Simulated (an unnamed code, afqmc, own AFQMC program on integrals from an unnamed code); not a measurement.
# How long does CCSD(T) take for GeNH4?

GeNH4 has 6 atoms, and is taken here with a charge of +1 and with spin multiplicity 1. A run at the CCSD(T)/def2-QZVPP level (266 basis functions) took 7.5 s in the unnamed code, on one NVIDIA H100 GPU and 1 thread of an AMD EPYC 7R13 (Zen 3).

Neighbour distances: Ge–N 1.87 Å, Ge–H 1.54 Å, N–H 1.02 Å. Single points, computed with the unnamed code.

| Method | Basis | Energy (hartree) | Correlation energy (hartree) | Wall time | Hardware | Notes |
| --- | --- | --- | --- | --- | --- | --- |
| PBE | cc-pVDZ (61 functions) | −2133.28179 | – | 17 s | 1 thread, AMD EPYC 7R43 (Zen 3) | unrestricted |
| r²SCAN | cc-pVDZ (61 functions) | −2133.62700 | – | 29 s | 1 thread, AMD EPYC 7R13 (Zen 3) | unrestricted |
| HF | cc-pVDZ (61 functions) | −2131.70550 | – | 4.8 s | 1 thread, AMD EPYC 7R43 (Zen 3) | unrestricted |
| B3LYP | cc-pVDZ (61 functions) | −2133.71532 | – | 7.5 s | 1 thread, AMD EPYC 7R43 (Zen 3) | unrestricted |
| BHLYP | cc-pVDZ (61 functions) | −2133.61426 | – | 6.0 s | 1 thread, AMD EPYC 7R43 (Zen 3) | unrestricted |
| ωB97X-V | cc-pVDZ (61 functions) | −2133.44847 | – | 21 s | 1 thread, AMD EPYC 7R43 (Zen 3) | unrestricted |
| B2PLYP | cc-pVDZ (61 functions) | −2133.18202 | – | 13 s | 1 thread, AMD EPYC 7R43 (Zen 3) | 15 frozen orbitals; unrestricted |
| MP2 | STO-3G (27 functions) | −2107.57879 | −0.06538 | 1.5 s | 1 thread, AMD EPYC 7R43 (Zen 3) | no frozen orbitals; unrestricted |
| RPA@PBE | cc-pVDZ (61 functions) | −2132.09688 | −0.46103 | 18 s | 1 thread, AMD EPYC 7R43 (Zen 3) | 15 frozen orbitals; unrestricted |
| CCSD(T) | cc-pVDZ (61 functions) | −2131.95184 | −0.28269 | 4.6 s | 1 thread, AMD EPYC 7R43 (Zen 3) | 15 frozen orbitals; also forces |
| CCSD(T) | def2-QZVPP (266 functions) | −2132.12464 | −0.35573 | 7.5 s | 1 × NVIDIA H100 + 1 thread, AMD EPYC 7R13 (Zen 3) | 15 frozen orbitals |
| CCSDT(Q) | cc-pVDZ (61 functions) | −2131.95555 | −0.28640 | 24 s | 1 thread, AMD EPYC 7R43 (Zen 3) | 15 frozen orbitals |
| CCSDTQ | 6-31G (44 functions) | −2131.49943 | −0.18583 | 15 s | 1 × NVIDIA H100 + 1 thread, AMD EPYC 7R13 (Zen 3) | 15 frozen orbitals |

No ratio to PBE/cc-pVDZ is drawn for the higher levels, because of different hardware or settings or searches for a lower state. ⟨S²⟩ of the unrestricted determinant reaches 0.90, against 0.00 for a pure spin state. CCSDT(Q)/cc-pVDZ lies 3.71 millihartree below CCSD(T)/cc-pVDZ. The T1 diagnostic reaches 0.066, so coupled cluster is less dependable here than usual.

The geometry is the same as above. Single point, computed with afqmc (an in-house AFQMC program). Settings: cc-pVDZ (61 functions); 12 correlated electrons; integrals made beforehand. AFQMC/HF (phaseless, with the HF trial state; statistical error 1.02 millihartree) on one NVIDIA H100 GPU and 2 threads of an AMD EPYC 7R13 (Zen 3). Result: energy −2131.96735 hartree.

The CCSD(T)/def2-QZVPP run was launched with `dft run in.yaml --threads 1 --pin off --events-out ev --progress --plain --max-ram 24576MiB --backend cuda --devices 0, --max-vram 18GiB`.

Times are wall-clock times, each measured once on a shared host, where other jobs can slow it. Other jobs may have used the GPU too. The unnamed code was a development build of December 2026, and later builds may differ in speed. Unless noted, its times include a search for a lower state from other starts. The results hold for the settings shown, and need not be converged.
